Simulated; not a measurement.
# The cost of calculations on MgGaNH5O

MgGaNH5O (SMILES [NH3+][MgH-][Ga][OH]) has 9 atoms, and is taken here as neutral and with spin multiplicity 2. A run at the r²SCAN-D4/def2-SVP level (103 basis functions) needed 4.8 s, on 2 threads of an Arm Neoverse V1.

Neighbour distances include: Mg–Ga 2.97 Å, Ga–O 1.78 Å, Mg–N 2.54 Å, Mg–H 2.09 Å. Single points, computed with an electronic-structure code. Settings: unrestricted. Hardware for each run: 2 threads of an Arm Neoverse V1.

| Method | Basis | Energy (hartree) | Wall time | Notes |
| --- | --- | --- | --- | --- |
| r²SCAN-D4 | def2-SVP (103 functions) | −2257.37384 | 4.8 s | no search from other starts |
| HF | STO-3G (42 functions) | −2228.40326 | 6.3 s |  |

No ratio is drawn from the two times, since the runs differ in settings. ⟨S²⟩ of the unrestricted determinant reaches 2.23, against 0.75 for a pure spin state.

The r²SCAN-D4/def2-SVP run was launched with `dft run input.yaml --threads 2 --pin off --max-ram 4350MiB --events-out events.jsonl --progress --plain --runs-dir runs`.

Each time is the wall time of a single run on a shared host, where other jobs can slow it. The times of the program are those of a development build of December 2026. Unless noted, its times include a search for a lower state from other starts. The results hold for the settings shown, and need not be converged.
